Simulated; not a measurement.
# The cost of calculations on C2H5AlLi

C2H5AlLi has 9 atoms, and is taken here as neutral and with spin multiplicity 2. A run at the r²SCAN-D4/def2-SVP level (80 basis functions) finished in 2.2 s, on 2 threads of an Intel Xeon at 2.7 GHz.

Neighbour distances include: Al–C 2.15 Å, Li–Al 2.48 Å, C–C 1.45 Å, Al–H 1.62 Å. Single points, computed with an electronic-structure code. Settings: unrestricted. Each run used 2 threads of an Intel Xeon at 2.7 GHz.

| Method | Basis | Energy (hartree) | Wall time | Notes |
| --- | --- | --- | --- | --- |
| r²SCAN-D4 | def2-SVP (80 functions) | −328.86473 | 2.2 s | no search from other starts |
| HF | STO-3G (29 functions) | −323.99643 | 0.28 s |  |

No ratio is drawn from the two times, since the runs differ in settings.

The r²SCAN-D4/def2-SVP run was launched with `dft run input.yaml --threads 2 --pin off --max-ram 4350MiB --events-out events.jsonl --progress --plain --runs-dir runs`.

Each time is the wall time of a single run on a shared host, where other jobs can slow it. The program was a development build of December 2026, and later builds may differ in speed. Unless noted, its times include a search for a lower state from other starts. The results hold for the settings shown, and need not be converged.
